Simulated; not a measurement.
# CH5FGeSn: results and run times by method

CH5FGeSn (SMILES [CH3][Ge]([F])=[SnH2]) has 9 atoms, and is taken here as neutral and with spin multiplicity 1. A run at the r²SCAN-D4/def2-SVP level (111 basis functions) finished in 2.3 s, on 2 threads of an Arm Neoverse V1. Every run below took under ten seconds.

Neighbour distances include: Sn–Ge 3.07 Å, Ge–F 1.83 Å, Ge–C 2.03 Å, Sn–H 1.81 to 1.85 Å. Single points, computed with an electronic-structure code. Each one ran with 2 threads of an Arm Neoverse V1.

| Method | Basis | Energy (hartree) | Wall time | Notes |
| --- | --- | --- | --- | --- |
| r²SCAN-D4 | def2-SVP (111 functions) | −2431.86295 | 2.3 s | no search from other starts; core potential |
| HF | STO-3G (60 functions) | −8153.30034 | 0.62 s |  |

No ratio is drawn from the two times, since the runs differ in settings.

The r²SCAN-D4/def2-SVP run was launched with `dft run input.yaml --threads 2 --pin off --max-ram 4350MiB --events-out events.jsonl --progress --plain --runs-dir runs`.

Times are wall-clock times, each measured once on a host shared with other jobs, which makes it rough. The times of the program are those of a development build of December 2026. Unless noted, its times include a search for a lower state from other starts. The results hold for the settings shown, and need not be converged.
